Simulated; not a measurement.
# Timings for BeHBr: PBE, CCSDT(Q) and more

BeHBr has 3 atoms, and is taken here with a charge of +1 and with spin multiplicity 4, which need not be its ground state. A run at the CCSDT(Q)/cc-pVDZ level (46 basis functions) took 14 s, on 1 thread of an AMD EPYC 7B13 (Zen 3). Every run below took under a minute.

Neighbour distances: Be–Br 2.08 Å, Be–H 1.54 Å. Single points, run with an electronic-structure code. Settings: cc-pVDZ (46 functions). Each one ran with 1 thread of an AMD EPYC 7B13 (Zen 3).

| Method | Energy (hartree) | Correlation energy (hartree) | Wall time | Notes |
| --- | --- | --- | --- | --- |
| PBE | −2588.53161 | – | 1.8 s | unrestricted |
| r²SCAN | −2588.93031 | – | 5.5 s | unrestricted |
| HF | −2587.14697 | – | 1.1 s | unrestricted |
| B3LYP | −2588.98590 | – | 2.2 s | unrestricted |
| PBE0 | −2588.62772 | – | 2.3 s | unrestricted |
| ωB97M-V | −2588.78553 | – | 11 s | unrestricted |
| B2PLYP | −2588.49843 | – | 2.4 s | 15 frozen orbitals; unrestricted |
| RPA@PBE | −2587.36820 | −0.23970 | 3.4 s | 15 frozen orbitals; unrestricted |
| CCSD(T) | −2587.28062 | −0.13365 | 4.2 s | 15 frozen orbitals; unrestricted |
| CCSDT | −2587.28112 | −0.14017 | 6.0 s | 15 frozen orbitals; restricted open-shell; no search from other starts |
| CCSDT(Q) | −2587.28146 | −0.13448 | 14 s | 15 frozen orbitals; unrestricted |

No ratio to PBE is drawn for the higher levels, because of different settings or searches for a lower state. CCSDT(Q) lies 0.84 millihartree below CCSD(T).

The CCSDT(Q) run was launched with `dft run in.yaml --threads 1 --pin off --events-out ev --progress --plain --max-ram 2393MiB`.

Times are wall-clock times, each measured once on a shared host, where other jobs can slow it. The times of the program are those of a development build of December 2026. Unless noted, its times include a search for a lower state from other starts. The results hold for the settings shown, and need not be converged.
